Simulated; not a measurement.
# SiCl2F at 6 levels of theory: results, times and hardware

SiCl2F has 4 atoms, and is taken here with a charge of −1 and with spin multiplicity 1. A run at the CCSD(T)/def2-TZVPPD level (190 basis functions) finished in 64 s, on 2 threads of an Arm Neoverse V2. Every run below took under five minutes.

Neighbour distances: Si–Cl 2.22 Å, Si–F 1.65 Å. Single points, run with an electronic-structure code. Settings: def2-TZVPPD (190 functions). Each one ran with 2 threads of an Arm Neoverse V2.

| Method | Energy (hartree) | Correlation energy (hartree) | HOMO–LUMO gap (eV) | Wall time | Notes |
| --- | --- | --- | --- | --- | --- |
| PBE-D4 | −1309.43245 | – | – | 2.4 s |  |
| r²SCAN-D4 | −1309.91450 | – | – | 5.5 s |  |
| B3LYP-D4 | −1310.10066 | – | – | 4.0 s |  |
| PBE0-D4 | −1309.52597 | – | 5.32 | 3.5 s |  |
| ωB97M-V | −1309.96385 | – | – | 9.5 s |  |
| CCSD(T) | −1308.47315 | −0.82254 | – | 64 s | 16 frozen orbitals |

At the same numerical settings on the same kind of machine, r²SCAN-D4 took about 2.3 times as long as PBE-D4, ωB97M-V about 4.0 times and CCSD(T) about 27 times.

The CCSD(T) run was launched with `dft run in.yaml --threads 2 --pin off --events-out ev --progress --plain --max-ram 4352MiB`.

Times are wall-clock times, each measured once on a host shared with other jobs, which makes it rough. The program was a development build of December 2026, and later builds may differ in speed. Unless noted, its times include a search for a lower state from other starts. Results belong to these settings; their convergence is not shown here.
